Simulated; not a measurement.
C9H21ClGeO3: results and run times by method

C9H21ClGeO3 has 35 atoms, and is taken here with a charge of +1 and with spin multiplicity 2. A run at the PBE0-D4/def2-TZVP level (583 basis functions) finished in 15 s, on one NVIDIA H100 GPU and 2 threads of an AMD EPYC 7R13 (Zen 3). Every run below took under five minutes.

Neighbour distances include: Ge–Cl 2.15 Å, Ge–O 1.75 to 1.76 Å, C–O 1.44 to 1.45 Å, C–C 1.52 Å. Single points, run with an electronic-structure code. Settings: def2-TZVP (583 functions); unrestricted; no search from other starts; density fitting. Hardware for each run: one NVIDIA H100 GPU and 2 threads of an AMD EPYC 7R13 (Zen 3).

Method   Energy (hartree)  Wall time  Notes
PBE-D4   −3117.31162       9.5 s      started from an earlier run
PBE0-D4  −3117.43530       15 s
ωB97M-V  −3118.08181       41 s       started from an earlier run

No ratio to PBE-D4 is drawn for PBE0-D4 or ωB97M-V, because of different settings or a start from an earlier run.

The starting geometry is the same as above. Geometry optimisation, computed with an electronic-structure code. Settings: def2-SVP (323 functions); unrestricted; no search from other starts. r²SCAN-D4 took 3.9 min on one NVIDIA H100 GPU and 2 threads of an AMD EPYC 7R13 (Zen 3). Result: energy −3117.09064 hartree.

The PBE0-D4/def2-TZVP run was launched with:
    dft run in.yaml --threads 2 --pin off --events-out ev --progress --plain --max-ram 32768MiB --backend cuda --devices 0, --max-vram 18GiB

Times are wall-clock times, each measured once on a host shared with other jobs, which makes it rough. Other jobs may have used the GPU too. The program was a development build of December 2026, and later builds may differ in speed. Results belong to these settings; their convergence is not shown here.
